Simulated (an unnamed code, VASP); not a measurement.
# B2SbN: results and run times by method

The system is a crystal of composition B2SbN. A run at the HSE06 level (4 atoms, 6×6×4 k mesh) needed 34 min in VASP, with 1 MPI rank on an Intel Xeon.

Cell: 4 atoms, space group P-4m2, edges of 3.156, 3.156 and 4.602 Å, angles of 90°, 11.46 Å³ per atom. Single points with forces and stress, computed with VASP 6.6.1. Settings: a 6×6×4 k mesh; no spin polarisation.
- PBE (plane waves to 520 eV with PAW (B, N, Sb); also fields on a grid): 7.4 s with 1 MPI rank on an Intel Xeon 6975P-C (Granite Rapids); no gap, pressure 2.6 GPa, largest force 0.523 eV/Å
- r²SCAN (plane waves to 660 eV with PAW (B, N, Sb)): 69 s with 1 MPI rank on an Intel Xeon; no gap, pressure 1.0 GPa, largest force 0.227 eV/Å
- HSE06 (plane waves to 520 eV with PAW (B, N, Sb)): 34 min with 1 MPI rank on an Intel Xeon; no gap, pressure −3.3 GPa, largest force 0.022 eV/Å

No ratio to PBE is drawn for r²SCAN or HSE06, since the runs differ in hardware and settings. The times of r²SCAN and HSE06 include a first step with PBE, which took 17 s and 9.8 s.

Starting cell: 8 atoms, space group P-4m2, edges of 3.186, 3.186 and 9.025 Å, angles of 90°, 11.45 Å³ per atom. Relaxation of cell and atoms, run with the unnamed code. Settings: plane waves to 500 eV with PAW; an 8×8×4 k mesh; no spin polarisation; r²SCAN. Result: relaxed volume 11.35 Å³/atom, no gap.

Each step of the HSE06 run was launched with `mpirun -np 1 vasp_std > vasp.out`.

Times are wall-clock times, each measured once on a shared host, where other jobs can slow it. The unnamed code was a development build of December 2026. The results hold for the settings shown, and need not be converged.
